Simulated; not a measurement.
# The cost of calculations on C2H2NNa

C2H2NNa (SMILES C=C=[N][Na]) has 6 atoms, and is taken here as neutral and with spin multiplicity 1. A run at the CCSD(T)/def2-TZVPP level (153 basis functions) took 56 s, on 1 thread of an Arm Neoverse V1. Every run below took under a minute.

Neighbour distances: Na–N 2.11 Å, C–N 1.20 Å, C–C 1.35 Å, C–H 1.09 Å. Single points, computed with an electronic-structure code. Each run used 1 thread of an Arm Neoverse V1.

| Method | Basis | Energy (hartree) | Correlation energy (hartree) | HOMO–LUMO gap (eV) | Dipole (D) | Wall time | Notes |
| --- | --- | --- | --- | --- | --- | --- | --- |
| PBE0 | def2-TZVPD (164 functions) | −294.22162 | – | 2.01 | 10.02 | 6.0 s | also forces |
| CCSD(T) | def2-TZVPP (153 functions) | −293.95319 | −0.72743 | – | – | 56 s | 4 frozen orbitals |

No cost ratio is given, since the runs differ in settings.

Another geometry was used too. Neighbour distances: Na–N 2.04 Å, C–N 1.19 Å, C–C 1.32 Å, C–H 1.07 Å. Single point, run with an electronic-structure code. Settings: def2-SVP (67 functions); no search from other starts. r²SCAN-D4 took 1.8 s on 1 thread of an Arm Neoverse V1. Result: energy −294.16351 hartree.

The CCSD(T)/def2-TZVPP run was launched with `dft run input.yaml --threads 1 --pin off --max-ram 2610MiB --events-out events.jsonl --progress --plain --runs-dir runs`.

Each time is the wall time of a single run on a host shared with other jobs, which makes it rough. The times of the program are those of a development build of December 2026. Unless noted, its times include a search for a lower state from other starts. Results belong to these settings; their convergence is not shown here.
